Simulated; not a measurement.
# Timings for C5H4ClNO2: r²SCAN, CCSD(T) and more

C5H4ClNO2 (SMILES O=COc1ccc(Cl)[nH]1) has 13 atoms, and is taken here as neutral and with spin multiplicity 1. A run at the CCSD(T)/def2-SVP level (150 basis functions) took 13 s, on 4 threads of an AMD EPYC 9R45 (Zen 5).

Neighbour distances include: C–Cl 1.71 Å, C–O 1.19 to 1.36 Å, C–N 1.37 Å, C–C 1.37 to 1.43 Å. Single points, run with an electronic-structure code. Each one ran with 4 threads of an AMD EPYC 9R45 (Zen 5).
- MP2 (def2-TZVPP, 346 functions; 13 frozen orbitals): 3.9 s; energy −857.11605 hartree, correlation energy −1.63125 hartree
- CCSD(T) (def2-SVP, 150 functions; 13 frozen orbitals): 13 s; energy −856.26070 hartree, correlation energy −1.39060 hartree

No cost ratio is given, since the runs differ in settings.

Another geometry was used too. Neighbour distances include: C–Cl 1.71 Å, C–O 1.19 to 1.37 Å, C–N 1.36 Å, C–C 1.37 to 1.41 Å. Single point, computed with an electronic-structure code. Settings: def2-SVP (150 functions); no search from other starts. r²SCAN-D4 took 0.64 s on 4 threads of an AMD EPYC 9R45 (Zen 5). Result: energy −857.64553 hartree.

The CCSD(T)/def2-SVP run was launched with `dft run input.yaml --threads 4 --pin off --max-ram 7830MiB --events-out events.jsonl --progress --plain --runs-dir runs`.

Each time is the wall time of a single run on a host shared with other jobs, which makes it rough. The times of the program are those of a development build of December 2026. Unless noted, its times include a search for a lower state from other starts. The results hold for the settings shown, and need not be converged.
